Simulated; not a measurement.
# CH4OSSi at 3 levels of theory: results, times and hardware

CH4OSSi (SMILES C[Si](O)=S) has 8 atoms, and is taken here as neutral and with spin multiplicity 1. A run at the CCSD(T)/def2-TZVP level (160 basis functions) needed 38 s, on 2 threads of an Intel Xeon at 2.5 GHz (Skylake/Cascade Lake). Every run below took under a minute.

Neighbour distances include: Si–S 1.95 Å, Si–O 1.65 Å, Si–C 1.85 Å, O–H 0.97 Å. Single points, computed with an electronic-structure code. Hardware for each run: 2 threads of an Intel Xeon at 2.5 GHz (Skylake/Cascade Lake).

| Method | Basis | Energy (hartree) | Correlation energy (hartree) | HOMO–LUMO gap (eV) | Dipole (D) | Wall time | Notes |
| --- | --- | --- | --- | --- | --- | --- | --- |
| PBE0 | def2-TZVPD (202 functions) | −803.19228 | – | 5.92 | 2.93 | 12 s | also forces |
| CCSD(T) | def2-TZVP (160 functions) | −802.43137 | −0.74788 | – | – | 38 s | 12 frozen orbitals |

No ratio is drawn from the two times, since the runs differ in settings.

Another geometry was used too. Neighbour distances include: Si–S 1.99 Å, Si–O 1.62 Å, Si–C 1.88 Å, O–H 0.95 Å. Single point, run with an electronic-structure code. Settings: def2-SVP (84 functions); no search from other starts. r²SCAN-D4 took 2.1 s on 2 threads of an Intel Xeon at 2.5 GHz (Skylake/Cascade Lake). Result: energy −803.08192 hartree.

The CCSD(T)/def2-TZVP run was launched with `dft run input.yaml --threads 2 --pin off --max-ram 4350MiB --events-out events.jsonl --progress --plain --runs-dir runs`.

Times are wall-clock times, each measured once on a host shared with other jobs, which makes it rough. The program was a development build of December 2026, and later builds may differ in speed. Unless noted, its times include a search for a lower state from other starts. The results hold for the settings shown, and need not be converged.
